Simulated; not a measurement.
The cost of calculations on Hf7CuO16

The system is a supercell of composition Hf7CuO16. A run at the HSE06 level (24 atoms, 1×1×1 shifted k mesh) needed 3.1 min, on 8 threads of an Intel Xeon Platinum 8559C (Emerald Rapids), building on an earlier run. Every run below took under five minutes.

Cell: 24 atoms, edges of 7.471, 6.784 and 7.336 Å, angles of 63.8°, 65.7° and 61.7°, 11.83 Å³ per atom. Single points with forces, computed with an electronic-structure code. Settings: a 1×1×1 shifted k mesh; spin-polarised; total moment held. Each run used 8 threads of an Intel Xeon Platinum 8559C (Emerald Rapids).

Method  Basis                         Gap (eV)  Largest force (eV/Å)  Net moment (μB)  Wall time  Notes
PBE     PAW (an earlier set), 550 eV  0.24      0.017                 1.00             9.0 s
r²SCAN  PAW (an earlier set), 500 eV  0.30      0.280                 1.00             8.8 s
HSE06   PAW (an earlier set), 420 eV  1.14      1.735                 1.00             3.1 min    started from an earlier run; also populations, field gradients and analysis of states

No ratio to PBE is drawn for r²SCAN or HSE06, since the runs differ in settings. At one k point in this cell, the results of HSE06 may be off.

The HSE06 run was launched with:
    dft run input.yaml --threads 8 --pin off --max-ram 18841MiB --backend cpu --events-out ev --progress --plain --runs-dir out

Each time is the wall time of a single run on a host shared with other jobs, which makes it rough. The program was a development build of December 2026, and later builds may differ in speed. With spin, its times can include a search for a lower state. Gaps lie between the cell's highest filled and lowest empty level on the k mesh. The 1×1×1 mesh is coarse, and a denser one would cost more. Results belong to these settings; their convergence is not shown here.
